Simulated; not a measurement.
# What HF and r²SCAN cost for Si2H4OF

Si2H4OF (SMILES O[SiH+][SiH2]F) has 8 atoms, and is taken here with a charge of +1 and with spin multiplicity 1. A run at the r²SCAN-D4/def2-SVP level (84 basis functions) took 1.2 s, on 2 threads of an Intel Xeon Platinum 8259CL (Cascade Lake). Every run below took under ten seconds.

Neighbour distances include: Si–Si 2.36 Å, Si–F 1.59 Å, Si–O 1.58 Å, Si–H 1.46 Å. Single points, computed with an electronic-structure code. Hardware for each run: 2 threads of an Intel Xeon Platinum 8259CL (Cascade Lake).

| Method | Basis | Energy (hartree) | HOMO–LUMO gap (eV) | Wall time | Notes |
| --- | --- | --- | --- | --- | --- |
| r²SCAN-D4 | def2-SVP (84 functions) | −755.76914 | 4.16 | 1.2 s | no search from other starts |
| HF | STO-3G (32 functions) | −745.24505 | – | 0.16 s |  |

No ratio is drawn from the two times, since the runs differ in settings.

The r²SCAN-D4/def2-SVP run was launched with `dft run input.yaml --threads 2 --pin off --max-ram 4350MiB --events-out events.jsonl --progress --plain --runs-dir runs`.

Times are wall-clock times, each measured once on a host shared with other jobs, which makes it rough. The times of the program are those of a development build of December 2026. Unless noted, its times include a search for a lower state from other starts. The results hold for the settings shown, and need not be converged.
